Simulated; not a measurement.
# The cost of calculations on Hf8O17

The system is a supercell of composition Hf8O17. A run at the HSE06 level (25 atoms, 1×1×1 shifted k mesh) took 8.7 s, on one NVIDIA H100 GPU and 2 threads of an AMD EPYC 7R13 (Zen 3). Every run below took under ten seconds.

Cell: 25 atoms, edges of 7.328 Å, angles of 121.1°, 121.1° and 88.2°, 10.95 Å³ per atom. Single points with forces, run with an electronic-structure code. Settings: no spin polarisation. Each run used one NVIDIA H100 GPU and 2 threads of an AMD EPYC 7R13 (Zen 3).

| Method | Basis | k mesh | Gap (eV) | Largest force (eV/Å) | Wall time |
| --- | --- | --- | --- | --- | --- |
| PBE | PAW (an earlier set), 420 eV | 2×2×2 shifted | 3.77 | 0.226 | 2.7 s |
| r²SCAN | PAW (an earlier set), 500 eV | 1×1×1 shifted | 4.45 | 0.341 | 2.3 s |
| HSE06 | PAW (an earlier set), 420 eV | 1×1×1 shifted | 5.87 | 1.133 | 8.7 s |

No ratio to PBE is drawn for r²SCAN or HSE06, since the runs differ in settings.

Times are wall-clock times, each measured once on a host shared with other jobs, which makes it rough. Other jobs may have used the GPU too. The times of the program are those of a development build of December 2026. Gaps lie between the cell's highest filled and lowest empty level on the k mesh. The 1×1×1 mesh is coarse, and a denser one would cost more. The results hold for the settings shown, and need not be converged.
